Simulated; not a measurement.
C4H17NSi2Zn at 12 levels of theory: results, times and hardware

C4H17NSi2Zn has 25 atoms, and is taken here as neutral and with spin multiplicity 1. A run at the CCSD(T)/def2-TZVPP level (541 basis functions) needed 2.0 min, on one NVIDIA H100 GPU and 4 threads of an AMD EPYC 7R13 (Zen 3).

Neighbour distances include: Zn–C 1.97 Å, Si–N 1.73 Å, C–C 1.53 Å, Si–H 1.48 to 1.49 Å. No bond of normal length joins C4H10Zn and Si2NH7, which come within 2.28 Å. The geometry need not be a minimum. Single points, computed with an electronic-structure code.

Method     Basis                        Energy (hartree)  Correlation energy (hartree)  HOMO–LUMO gap (eV)  Wall time  Hardware                                            Notes
LDA        def2-TZVPP (541 functions)   −2568.66664       –                             –                   9.5 s      1 × NVIDIA H100 + 4 threads, AMD EPYC 7R13 (Zen 3)
PBE-D4     def2-TZVPP (541 functions)   −2575.04702       –                             –                   11 s       1 × NVIDIA H100 + 4 threads, AMD EPYC 7R13 (Zen 3)
B97M-V     def2-TZVPP (541 functions)   −2575.40481       –                             –                   17 s       1 × NVIDIA H100 + 4 threads, AMD EPYC 7R13 (Zen 3)
r²SCAN-D4  def2-TZVPP (541 functions)   −2575.71558       –                             –                   11 s       1 × NVIDIA H100 + 4 threads, AMD EPYC 7R13 (Zen 3)
HF         STO-3G (78 functions)        −2541.67463       –                             –                   1.2 s      4 threads, AMD EPYC 7R13 (Zen 3)
B3LYP-D4   def2-TZVPP (541 functions)   −2576.06056       –                             –                   8.5 s      1 × NVIDIA H100 + 4 threads, AMD EPYC 7R13 (Zen 3)
PBE0-D4    def2-TZVPP (541 functions)   −2575.16375       –                             6.04                13 s       1 × NVIDIA H100 + 4 threads, AMD EPYC 7R13 (Zen 3)
ωB97M-V    def2-TZVPP (541 functions)   −2575.63461       –                             –                   15 s       1 × NVIDIA H100 + 4 threads, AMD EPYC 7R13 (Zen 3)
PBE-QIDH   def2-TZVPP (541 functions)   −2574.70664       –                             –                   10 s       1 × NVIDIA H100 + 4 threads, AMD EPYC 7R13 (Zen 3)  24 frozen orbitals
MP2        def2-QZVPP (1035 functions)  −2573.50722       −1.83670                      –                   18 s       1 × NVIDIA H100 + 4 threads, AMD EPYC 7R13 (Zen 3)  24 frozen orbitals
RPA@PBE    def2-TZVPP (541 functions)   −2574.23533       −2.75952                      –                   10 s       1 × NVIDIA H100 + 4 threads, AMD EPYC 7R13 (Zen 3)  24 frozen orbitals
CCSD(T)    def2-TZVPP (541 functions)   −2573.43434       −1.83399                      –                   2.0 min    1 × NVIDIA H100 + 4 threads, AMD EPYC 7R13 (Zen 3)  24 frozen orbitals

No ratio to PBE-D4/def2-TZVPP is drawn for the higher levels, because of different settings or a GPU on a shared host.

The CCSD(T)/def2-TZVPP run was launched with:
    dft run in.yaml --threads 4 --pin off --events-out ev --progress --plain --max-ram 66560MiB --backend cuda --devices 0, --max-vram 37GiB

Times are wall-clock times, each measured once on a host shared with other jobs, which makes it rough. Other jobs may have used the GPU too. The program was a development build of December 2026, and later builds may differ in speed. Unless noted, its times include a search for a lower state from other starts. The results hold for the settings shown, and need not be converged.
